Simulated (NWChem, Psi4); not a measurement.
# C4H10S at 12 levels of theory: results, times and hardware

C4H10S (SMILES CCCCS) has 15 atoms, and is taken here as neutral and with spin multiplicity 3, which need not be its ground state. A run at the CCSD/6-31G* level (94 basis functions) took 1.9 min in Psi4, on 1 thread of an Intel Xeon Platinum 8488C (Sapphire Rapids).

Neighbour distances: C–S 1.81 Å, C–C 1.52 Å, S–H 1.34 Å, C–H 1.09 to 1.10 Å. Single points, run with Psi4 1.11. Settings: 6-31G* (94 functions); unrestricted.

| Method | Energy (hartree) | Correlation energy (hartree) | Dipole (D) | Wall time | Hardware | Notes |
| --- | --- | --- | --- | --- | --- | --- |
| PBE | −556.01162 | – | 1.93 | 82 s | 1 thread, Intel Xeon Platinum 8375C (Ice Lake) | also forces |
| r²SCAN | −556.28199 | – | 1.98 | 2.4 min | 1 thread, Intel Xeon Platinum 8488C (Sapphire Rapids) | also forces |
| HF | −554.60732 | – | 1.93 | 6.0 s | 1 thread, AMD EPYC 9R45 (Zen 5) | also forces |
| HSE06 | −556.11046 | – | 1.85 | 94 s | 1 thread, Intel Xeon 6975P-C (Granite Rapids) |  |
| PBE0 | −556.08044 | – | 1.86 | 78 s | 1 thread, Intel Xeon Platinum 8488C (Sapphire Rapids) | also forces |
| ωB97M-V | −556.28049 | – | 1.79 | 7.4 min | 1 thread, AMD EPYC 9R45 (Zen 5) |  |
| B2PLYP | −556.04842 | – | – | 88 s | 1 thread, Intel Xeon Platinum 8259CL (Cascade Lake) | 9 frozen orbitals; density fitting for correlation |
| MP2 | −555.23361 | −0.62629 | – | 6.3 s | 1 thread, AMD EPYC 9R45 (Zen 5) | 9 frozen orbitals |
| MP3 | −555.29040 | −0.68308 | – | 26 s | 1 thread, AMD EPYC 7R43 (Zen 3) | 9 frozen orbitals |
| CCSD | −555.30467 | −0.69735 | – | 1.9 min | 1 thread, Intel Xeon Platinum 8488C (Sapphire Rapids) | 9 frozen orbitals |

No ratio to PBE is drawn for the higher levels, since the runs differ in hardware and settings. MP2 gives 90 % of the correlation energy of CCSD.

The geometry is the same as above. Single points, computed with NWChem 7.3.0. Settings: 6-31G* (94 functions); unrestricted.

| Method | Energy (hartree) | Correlation energy (hartree) | Dipole (D) | Hardware | Notes |
| --- | --- | --- | --- | --- | --- |
| PBE | −556.01162 | – | 1.93 | 1 thread, AMD EPYC 7R43 (Zen 3) |  |
| M06-L | −556.37786 | – | – | 1 thread, Intel Xeon Platinum 8375C (Ice Lake) |  |
| HF | −554.60732 | – | 1.93 | 1 thread, Intel Xeon Platinum 8259CL (Cascade Lake) |  |
| B3LYP | −556.43674 | – | 1.80 | 1 thread, Intel Xeon Platinum 8375C (Ice Lake) |  |
| B2PLYP | −556.04847 | – | – | 1 thread, Intel Xeon 6975P-C (Granite Rapids) | 9 frozen orbitals |
| MP2 | −555.23361 | −0.62629 | – | 1 thread, Intel Xeon Platinum 8375C (Ice Lake) | 9 frozen orbitals |

The CCSD run was launched with `python run.py`.

Each time is the wall time of a single run on a host shared with other jobs, which makes it rough. Results belong to these settings; their convergence is not shown here.
